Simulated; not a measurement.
# How long does CCSD(T) take for C5H5ClN2S?

C5H5ClN2S (SMILES CC(=CCl)c1cnsn1) has 14 atoms, and is taken here as neutral and with spin multiplicity 1. A run at the CCSD(T)/def2-SVP level (159 basis functions) took 15 s, on 4 threads of an AMD EPYC 9R45 (Zen 5). Every run below took under a minute.

Neighbour distances include: C–Cl 1.74 Å, N–S 1.65 to 1.66 Å, C–N 1.31 to 1.33 Å, C–C 1.35 to 1.51 Å. Single points, run with an electronic-structure code. Hardware for each run: 4 threads of an AMD EPYC 9R45 (Zen 5).
- MP2 (def2-TZVPP, 371 functions; 17 frozen orbitals): 6.0 s; energy −1159.83491 hartree, correlation energy −1.57046 hartree
- CCSD(T) (def2-SVP, 159 functions; 17 frozen orbitals): 15 s; energy −1158.98099 hartree, correlation energy −1.36501 hartree

No ratio is drawn from the two times, since the runs differ in settings.

Another geometry was used too. Neighbour distances include: C–Cl 1.72 Å, N–S 1.61 to 1.63 Å, C–N 1.31 to 1.33 Å, C–C 1.33 to 1.50 Å. Single point, run with an electronic-structure code. Settings: def2-SVP (159 functions); no search from other starts. r²SCAN-D4 took 0.82 s on 4 threads of an AMD EPYC 9R45 (Zen 5). Result: energy −1160.68493 hartree.

The CCSD(T)/def2-SVP run was launched with `dft run input.yaml --threads 4 --pin off --max-ram 7830MiB --events-out events.jsonl --progress --plain --runs-dir runs`.

Times are wall-clock times, each measured once on a host shared with other jobs, which makes it rough. The times of the program are those of a development build of December 2026. Unless noted, its times include a search for a lower state from other starts. Results belong to these settings; their convergence is not shown here.
